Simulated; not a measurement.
# The cost of calculations on C2H2AlFO2

C2H2AlFO2 (SMILES O=[C]1O[CH](F)[AlH]1) has 8 atoms, and is taken here as neutral and with spin multiplicity 1. A run at the CCSD(T)/def2-TZVPP level (225 basis functions) finished in 90 s, on 4 threads of a virtual AMD Turin. Every run below took under five minutes.

Neighbour distances include: Al–C 2.00 to 2.02 Å, C–F 1.39 Å, C–O 1.18 to 1.42 Å, Al–H 1.58 Å. Single points, computed with an electronic-structure code. Each one ran with 4 threads of a virtual AMD Turin.

| Method | Basis | Energy (hartree) | Correlation energy (hartree) | HOMO–LUMO gap (eV) | Dipole (D) | Wall time | Notes |
| --- | --- | --- | --- | --- | --- | --- | --- |
| BLYP-D4 | def2-TZVPP (225 functions) | −570.21211 | – | 2.70 | – | 2.3 s |  |
| revPBE-D4 | def2-TZVPP (225 functions) | −570.10850 | – | 2.74 | – | 2.0 s |  |
| B97M-V | def2-TZVPP (225 functions) | −570.10051 | – | 3.13 | – | 5.5 s |  |
| r²SCAN-D4 | def2-TZVPP (225 functions) | −570.05636 | – | 3.14 | 4.13 | 3.6 s | also forces |
| HSE06-D4 | def2-TZVPP (225 functions) | −569.76256 | – | 4.08 | – | 3.1 s |  |
| PBE0-D4 | def2-TZVPP (225 functions) | −569.78307 | – | 4.85 | – | 3.1 s |  |
| r²SCAN0-D4 | def2-TZVPP (225 functions) | −569.99735 | – | 5.15 | – | 3.9 s |  |
| B2PLYP | def2-TZVPP (225 functions) | −569.90977 | – | – | – | 6.0 s | 10 frozen orbitals |
| MP2 | def2-QZVPP (415 functions) | −569.27561 | −1.17900 | – | – | 15 s | 10 frozen orbitals |
| RPA@PBE | def2-TZVPP (225 functions) | −569.68324 | −1.69103 | – | – | 4.0 s | 10 frozen orbitals |
| CCSD(T) | def2-TZVPP (225 functions) | −569.22614 | −1.15086 | – | – | 90 s | 10 frozen orbitals |

At the same numerical settings on the same kind of machine, B2PLYP/def2-TZVPP took about 2.6 times as long as BLYP-D4/def2-TZVPP, RPA@PBE/def2-TZVPP about 1.7 times and CCSD(T)/def2-TZVPP about 39 times. No ratio to BLYP-D4/def2-TZVPP is drawn for r²SCAN-D4/def2-TZVPP or MP2/def2-QZVPP, since the runs differ in settings.

Each time is the wall time of a single run on a host shared with other jobs, which makes it rough. The program was a development build of December 2026, and later builds may differ in speed. Unless noted, its times include a search for a lower state from other starts. Results belong to these settings; their convergence is not shown here.
